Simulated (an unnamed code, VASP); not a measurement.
# CdPbCl4 at 2 levels of theory: results, times and hardware

The system is a crystal of composition CdPbCl4. A relaxation of cell and atoms at the r²SCAN+rVV10 level (6 atoms, 6×6×4 k mesh) finished in 2.1 min in the unnamed code, on 2 threads of an AMD EPYC 9R45 (Zen 5).

Starting cell: 6 atoms, space group C2/m, edges of 7.443, 7.443 and 7.116 Å, angles of 118.1°, 118.1° and 31.3°, 29.74 Å³ per atom. Relaxation of cell and atoms, run with the unnamed code. Settings: plane waves to 500 eV with PAW; a 6×6×4 k mesh; no spin polarisation. r²SCAN+rVV10 took 2.1 min on 2 threads of an AMD EPYC 9R45 (Zen 5). Result: relaxed volume 27.71 Å³/atom, gap 3.76 eV.

Starting cell: 6 atoms, space group C2/m, edges of 7.502, 7.502 and 6.953 Å, angles of 117.5°, 117.5° and 30.7°, 29.28 Å³ per atom. Relaxation of cell and atoms, run with VASP 6.6.1. Settings: plane waves to 500 eV with PAW (Cd, Cl, Pb_d); a 6×6×4 k mesh; no spin polarisation; PBEsol with 1 MPI rank on an Intel Xeon. Result: relaxed volume 29.02 Å³/atom, gap 3.32 eV.

The r²SCAN+rVV10 run was launched with `dft run input.yaml --threads 2 --pin off --max-ram 2211MiB --backend cpu --events-out ev --progress --plain --runs-dir out`.

Times are wall-clock times, each measured once on a host shared with other jobs, which makes it rough. The unnamed code was a development build of December 2026, and later builds may differ in speed. Gaps are read on the k mesh, which can miss the band edges. Results belong to these settings; their convergence is not shown here.
